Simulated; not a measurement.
# CHgN at 4 levels of theory: results, times and hardware

CHgN (SMILES [C-]#[N+][Hg]) has 3 atoms, and is taken here as neutral and with spin multiplicity 2. A geometry optimisation at the B2PLYP/def2-TZVPP level (121 basis functions) needed 34 s, on 2 threads of an Arm Neoverse V2. Every run below took under a minute.

Neighbour distances at the start: Hg–N 2.11 Å, C–N 1.17 Å. Geometry optimisations, computed with an electronic-structure code. Settings: def2-TZVPP (121 functions); unrestricted; core potential. Hardware for each run: 2 threads of an Arm Neoverse V2.
- PBE-D4: 13 s; energy −246.23148 hartree, dipole 3.69 D
- r²SCAN-D4: 23 s; energy −246.31617 hartree, dipole 4.11 D
- B3LYP-D4: 17 s; energy −246.36145 hartree, dipole 4.53 D
- B2PLYP (2 frozen orbitals): 34 s; energy −246.09849 hartree

No ratio to PBE-D4 is drawn for r²SCAN-D4, B3LYP-D4 or B2PLYP, because of possibly different numbers of steps.

The B2PLYP run was launched with `dft run input.yaml --threads 2 --pin off --max-ram 5120MiB --backend cpu --events-out ev --progress --plain --runs-dir out`.

Times are wall-clock times, each measured once on a shared host, where other jobs can slow it. The program was a development build of December 2026, and later builds may differ in speed. Unless noted, its times include a search for a lower state from other starts. The results hold for the settings shown, and need not be converged.
